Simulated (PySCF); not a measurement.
# C5H10O2Si at 2 levels of theory: results, times and hardware

C5H10O2Si (SMILES O=C(O)[SiH]1CCCC1) has 18 atoms, and is taken here as neutral and with spin multiplicity 1. An NMR calculation at the PBE0/pcSseg-1 level (193 basis functions) took 72 s in PySCF, on 1 thread of an Arm Neoverse N1. Every run below took under five minutes.

Neighbour distances include: Si–C 1.89 to 1.93 Å, C–O 1.20 to 1.35 Å, C–C 1.53 to 1.54 Å, Si–H 1.49 Å. NMR calculations, computed with PySCF 2.14.0 (with in-house routines). Settings: pcSseg-1 (193 functions); density fitting. Each one ran with 1 thread of an Arm Neoverse N1.
- KT2: 70 s; mean C shielding 130.3 ppm, mean H shielding 29.05 ppm, HOMO–LUMO gap 4.66 eV
- PBE0 (also field gradients and fields on a grid): 72 s; mean C shielding 130.2 ppm, mean H shielding 29.19 ppm, HOMO–LUMO gap 7.03 eV

No ratio is drawn from the two times, since the runs differ in settings.

Each time is the wall time of a single run on a shared host, where other jobs can slow it. The results hold for the settings shown, and need not be converged.
